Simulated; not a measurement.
# The cost of calculations on AlSn7O15

The system is a supercell of composition AlSn7O15 with a charge of +1 per cell. A run at the B3LYP level (23 atoms, 1×1×1 shifted k mesh) took 17 s, on 8 threads of an Arm Neoverse V2, building on an earlier run.

Cell: 23 atoms, edges of 6.827, 6.827 and 6.476 Å, angles of 90°, 13.12 Å³ per atom. Single points with forces, computed with an electronic-structure code. Settings: plane waves to 420 eV with PAW (an earlier set); a 1×1×1 shifted k mesh; no spin polarisation. Hardware for each run: 8 threads of an Arm Neoverse V2.

| Method | Gap (eV) | Largest force (eV/Å) | Wall time | Notes |
| --- | --- | --- | --- | --- |
| PBE | 0.85 | 3.046 | 2.3 s |  |
| B3LYP | 2.47 | 3.774 | 17 s | started from an earlier run |

No cost ratio is given, since the runs differ in settings. From PBE to B3LYP the gap goes from 0.85 to 2.47 eV. The forces show that the atoms are well away from equilibrium.

The B3LYP run was launched with `dft run input.yaml --threads 8 --pin off --max-ram 18841MiB --backend cpu --events-out ev --progress --plain --runs-dir out`.

Each time is the wall time of a single run on a shared host, where other jobs can slow it. The times of the program are those of a development build of December 2026. Gaps lie between the cell's highest filled and lowest empty level on the k mesh. The 1×1×1 mesh is coarse, and a denser one would cost more. Results belong to these settings; their convergence is not shown here.
